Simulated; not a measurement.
# C7H4O2 at 3 levels of theory: results, times and hardware

C7H4O2 (SMILES C#CC1=CC(=O)CC1=O) has 13 atoms, and is taken here as neutral and with spin multiplicity 1. A run at the CCSD(T)/def2-SVP level (146 basis functions) finished in 46 s, on 4 threads of an Arm Neoverse V1. Every run below took under a minute.

Neighbour distances: C–O 1.20 to 1.21 Å, C–C 1.21 to 1.53 Å, C–H 1.07 to 1.10 Å. Single points, computed with an electronic-structure code. Hardware for each run: 4 threads of an Arm Neoverse V1.

| Method | Basis | Energy (hartree) | Correlation energy (hartree) | Wall time | Notes |
| --- | --- | --- | --- | --- | --- |
| MP2 | def2-TZVPP (335 functions) | −418.72801 | −1.51815 | 12 s | 9 frozen orbitals |
| CCSD(T) | def2-SVP (146 functions) | −418.06014 | −1.33097 | 46 s | 9 frozen orbitals |

No cost ratio is given, since the runs differ in settings.

Another geometry was used too. Neighbour distances: C–O 1.20 Å, C–C 1.20 to 1.52 Å, C–H 1.05 to 1.09 Å. Single point, run with an electronic-structure code. Settings: def2-SVP (146 functions); no search from other starts. r²SCAN-D4 took 2.5 s on 4 threads of an Arm Neoverse V1. Result: energy −418.96791 hartree.

The CCSD(T)/def2-SVP run was launched with `dft run input.yaml --threads 4 --pin off --max-ram 7830MiB --events-out events.jsonl --progress --plain --runs-dir runs`.

Times are wall-clock times, each measured once on a shared host, where other jobs can slow it. The program was a development build of December 2026, and later builds may differ in speed. Unless noted, its times include a search for a lower state from other starts. The results hold for the settings shown, and need not be converged.
